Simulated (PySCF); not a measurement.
# The cost of calculations on C2HoN2

C2HoN2 has 5 atoms, and is taken here with a charge of +1 and with spin multiplicity 1. A run at the TPSSh level (89 basis functions) needed 4.6 s in PySCF, on 2 threads of an Arm Neoverse V1, building on an earlier run. Every run below took under ten seconds.

Neighbour distances: Ho–C 2.24 Å, C–N 1.17 Å. Single points with forces, run with PySCF 2.14.0. Settings: Ho lcecp-1-SVP with ECP56, C def2-SVP, N def2-SVP (89 functions); density fitting; 10 f electrons in the core, outside the multiplicity; started from an earlier run. Each one ran with 2 threads of an Arm Neoverse V1.

| Method | Energy (hartree) | HOMO–LUMO gap (eV) | Wall time |
| --- | --- | --- | --- |
| BLYP | −222.86384 | 2.92 | 3.7 s |
| TPSSh | −222.92550 | 4.38 | 4.6 s |

No cost ratio is given, because of a start from an earlier run.

The TPSSh run was launched with `OMP_NUM_THREADS=2 python run.py`.

Times are wall-clock times, each measured once on a shared host, where other jobs can slow it. Results belong to these settings; their convergence is not shown here.
